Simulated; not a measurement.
# The cost of calculations on GdNiAl2

The system is a periodic cell of composition GdNiAl2. A relaxation of cell and atoms at the r²SCAN level (8 atoms, 8×6×6 k mesh) finished in 3.2 min, on 8 threads of an AMD EPYC 9R45 (Zen 5). Every run below took under ten minutes.

Starting cell: 8 atoms, edges of 4.034, 6.884 and 5.620 Å, angles of 90°, 110.9° and 90°, 18.22 Å³ per atom. Relaxations of cell and atoms, run with an electronic-structure code. Further output: populations. Settings: an 8×6×6 k mesh; spin-polarised.

| Method | Basis | Relaxed volume (Å³/atom) | Gap (eV) | Net moment (μB) | Wall time | Hardware | Notes |
| --- | --- | --- | --- | --- | --- | --- | --- |
| PBE | PAW, 420 eV | 18.24 | none | 14.44 | 3.4 min | 8 threads, Arm Neoverse V2 |  |
| PBEsol | PAW, 420 eV | 17.55 | none | 14.51 | 5.4 min | 8 threads, Arm Neoverse V1 | also fields on a grid |
| r²SCAN | PAW, 500 eV | 18.02 | none | 14.65 | 3.2 min | 8 threads, AMD EPYC 9R45 (Zen 5) | also fields on a grid |

No ratio to PBE is drawn for r²SCAN, since the runs differ in hardware and settings.

The r²SCAN run was launched with `dft run input.yaml --threads 8 --pin off --max-ram 14336MiB --backend cpu --events-out ev --progress --plain --runs-dir out`.

Times are wall-clock times, each measured once on a host shared with other jobs, which makes it rough. The program was a development build of December 2026, and later builds may differ in speed. Some runs may not have reached the lowest state. Results belong to these settings; their convergence is not shown here.
